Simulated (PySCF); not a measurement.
# What revPBE and PBE0 cost for C5H10BN

C5H10BN (SMILES C=CBN(C)C=C) has 17 atoms, and is taken here as neutral and with spin multiplicity 1. An NMR calculation at the PBE0/6-31G* level (118 basis functions) finished in 8.9 s in PySCF, on 1 thread of an Arm Neoverse V2. Every run below took under a minute.

Neighbour distances include: C–N 1.40 to 1.45 Å, C–C 1.33 Å, B–N 1.40 Å, B–C 1.56 Å. NMR calculations, computed with PySCF 2.14.0 (with in-house routines). Settings: density fitting. Hardware for each run: 1 thread of an Arm Neoverse V2.
- revPBE (pcSseg-1, 169 functions): 23 s; mean C shielding 67.3 ppm, mean H shielding 26.67 ppm, HOMO–LUMO gap 3.54 eV
- PBE0 (6-31G*, 118 functions): 8.9 s; mean C shielding 88.2 ppm, mean H shielding 27.40 ppm, HOMO–LUMO gap 5.56 eV

No ratio is drawn from the two times, since the runs differ in settings.

Times are wall-clock times, each measured once on a shared host, where other jobs can slow it. Results belong to these settings; their convergence is not shown here.
